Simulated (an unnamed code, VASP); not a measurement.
What r²SCAN cost for B2N2

The system is a wire of composition B2N2. A relaxation of the atoms and part of the cell at the r²SCAN level (4 atoms, 1×1×23 k mesh) took 6.9 min in the unnamed code, on 2 threads of an Intel Xeon at 2.5 GHz (Skylake/Cascade Lake).

Starting cell: 4 atoms, edges of 10.500, 9.300 and 2.813 Å, angles of 90°. Relaxation of the atoms and part of the cell, run with the unnamed code. Further output: populations and fields on a grid. Settings: plane waves to 500 eV with PAW; a 1×1×23 k mesh; spin-polarised. r²SCAN took 6.9 min on 2 threads of an Intel Xeon at 2.5 GHz (Skylake/Cascade Lake). Result: gap 4.13 eV.

Another structure of this composition: 4 atoms, edges of 10.500, 9.300 and 2.680 Å, angles of 90°. Single point with forces, stress and populations, run with VASP 6.6.1. Settings: plane waves to 520 eV with PAW (B, N); a 1×1×23 k mesh; spin-polarised. PBE result: gap 3.53 eV, largest force 0.053 eV/Å.

The r²SCAN run was launched with:
    dft run input.yaml --threads 2 --pin off --max-ram 5120MiB --backend cpu --events-out ev --progress --plain --runs-dir out

Each time is the wall time of a single run on a shared host, where other jobs can slow it. The times of the unnamed code are those of a development build of December 2026. With spin, its times can include a search for a lower state. Gaps lie between the cell's highest filled and lowest empty level on the k mesh. Some runs may not have reached the lowest state. The results hold for the settings shown, and need not be converged.
